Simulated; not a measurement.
# How long does CCSD(T) take for BH4?

BH4 has 5 atoms, and is taken here as neutral and with spin multiplicity 4, which need not be its ground state. A run at the CCSD(T)/def2-QZVPP level (177 basis functions) needed 14 s, on 4 threads of an Arm Neoverse V1. Every run below took under a minute.

Neighbour distances: B–H 1.22 Å. The geometry need not be a minimum. Single points, computed with an electronic-structure code.

| Method | Basis | Energy (hartree) | Correlation energy (hartree) | Wall time | Hardware | Notes |
| --- | --- | --- | --- | --- | --- | --- |
| PBE | cc-pVDZ (34 functions) | −26.76982 | – | 3.1 s | 1 thread, Intel Xeon Platinum 8259CL (Cascade Lake) | unrestricted |
| revPBE | cc-pVDZ (34 functions) | −26.82005 | – | 3.9 s | 1 thread, Intel Xeon Platinum 8259CL (Cascade Lake) | unrestricted |
| r²SCAN | cc-pVDZ (34 functions) | −26.80323 | – | 3.3 s | 1 thread, Intel Xeon Platinum 8259CL (Cascade Lake) | unrestricted |
| HF | cc-pVDZ (34 functions) | −26.58465 | – | 0.30 s | 1 thread, Intel Xeon Platinum 8259CL (Cascade Lake) | unrestricted |
| B3LYP | cc-pVDZ (34 functions) | −26.82519 | – | 3.2 s | 1 thread, Intel Xeon Platinum 8259CL (Cascade Lake) | unrestricted |
| PBE0 | cc-pVDZ (34 functions) | −26.77699 | – | 1.4 s | 1 thread, Intel Xeon Platinum 8259CL (Cascade Lake) | unrestricted |
| ωB97M-V | cc-pVDZ (34 functions) | −26.76826 | – | 9.5 s | 1 thread, Intel Xeon Platinum 8259CL (Cascade Lake) | unrestricted |
| B2PLYP | cc-pVDZ (34 functions) | −26.76545 | – | 1.4 s | 1 thread, Intel Xeon Platinum 8259CL (Cascade Lake) | 1 frozen orbital; unrestricted |
| MP2 | 6-31G (17 functions) | −26.61092 | −0.05342 | 0.12 s | 1 thread, AMD EPYC 9R45 (Zen 5) | 1 frozen orbital; unrestricted; no search from other starts; also forces |
| RPA@PBE | cc-pVDZ (34 functions) | −26.80634 | −0.24524 | 5.5 s | 1 thread, Intel Xeon Platinum 8259CL (Cascade Lake) | 1 frozen orbital; unrestricted |
| FIC-NEVPT4(SD)(5,6) | 6-31G (17 functions) | −26.63150 | – | 0.75 s | 1 thread, Intel Xeon Platinum 8259CL (Cascade Lake) | restricted open-shell; no search from other starts; density fitting |
| CCSD(T) | cc-pVDZ (34 functions) | −26.70713 | −0.12248 | 1.0 s | 1 thread, Intel Xeon Platinum 8259CL (Cascade Lake) | 1 frozen orbital; unrestricted |
| CCSD(T) | def2-QZVPP (177 functions) | −26.75355 | −0.15125 | 14 s | 4 threads, Arm Neoverse V1 | 1 frozen orbital; unrestricted |
| CCSDT(Q) | cc-pVDZ (34 functions) | −26.70799 | −0.12334 | 6.5 s | 1 thread, Intel Xeon Platinum 8259CL (Cascade Lake) | 1 frozen orbital; unrestricted |
| CCSDTQ | 6-31G (17 functions) | −26.63303 | −0.07553 | 6.5 s | 1 thread, AMD EPYC 9R45 (Zen 5) | 1 frozen orbital; unrestricted |
| full CI | 6-31G (17 functions) | −26.63300 | – | 1.7 s | 1 thread, Intel Xeon 6975P-C (Granite Rapids) | 1 frozen orbital; restricted open-shell |
| full CI | 6-31G (17 functions) | −26.63300 | – | 8.0 s | 1 × NVIDIA H100 + 1 thread, AMD EPYC 7R13 (Zen 3) | 1 frozen orbital; restricted open-shell |

No ratio to PBE/cc-pVDZ is drawn for the higher levels, because of different hardware or settings or searches for a lower state. CCSDT(Q)/cc-pVDZ lies 0.86 millihartree below CCSD(T)/cc-pVDZ.

The CCSD(T)/def2-QZVPP run was launched with `dft run in.yaml --threads 4 --pin off --events-out ev --progress --plain --max-ram 9574MiB`.

Each time is the wall time of a single run on a shared host, where other jobs can slow it. Other jobs may have used the GPU too. The program was a development build of December 2026, and later builds may differ in speed. Unless noted, its times include a search for a lower state from other starts. The results hold for the settings shown, and need not be converged.
